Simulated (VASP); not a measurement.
# How long does r²SCAN take for LiMg5?

The system is a crystal of composition LiMg5. A relaxation of cell and atoms at the r²SCAN level (6 atoms, 6×6×6 k mesh) needed 5.0 min in VASP, with 1 MPI rank on an Intel Xeon Platinum 8488C (Sapphire Rapids). Every run below took under ten minutes.

Starting cell: 6 atoms, space group P-62m, edges of 5.473, 5.473 and 5.070 Å, angles of 90°, 90° and 120°, 21.92 Å³ per atom. Relaxations of cell and atoms, run with VASP 6.6.1. Settings: no spin polarisation.
- LDA (plane waves to 750 eV with PAW (Li_sv, Mg); 6×6×5 mesh): 2.5 min with 1 MPI rank on an AMD EPYC (Zen 5); relaxed volume 20.76 Å³/atom, no gap
- r²SCAN (plane waves to 600 eV with PAW (Li_sv, Mg); 6×6×6 mesh): 5.0 min with 1 MPI rank on an Intel Xeon Platinum 8488C (Sapphire Rapids); relaxed volume 21.80 Å³/atom, no gap

No cost ratio is given, since the runs differ in hardware and settings. The time of r²SCAN includes a first step with PBE, which took 35 s.

Each step of the r²SCAN run was launched with `mpirun -np 1 vasp_std > vasp.out`.

Each time is the wall time of a single run on a host shared with other jobs, which makes it rough. The results hold for the settings shown, and need not be converged.
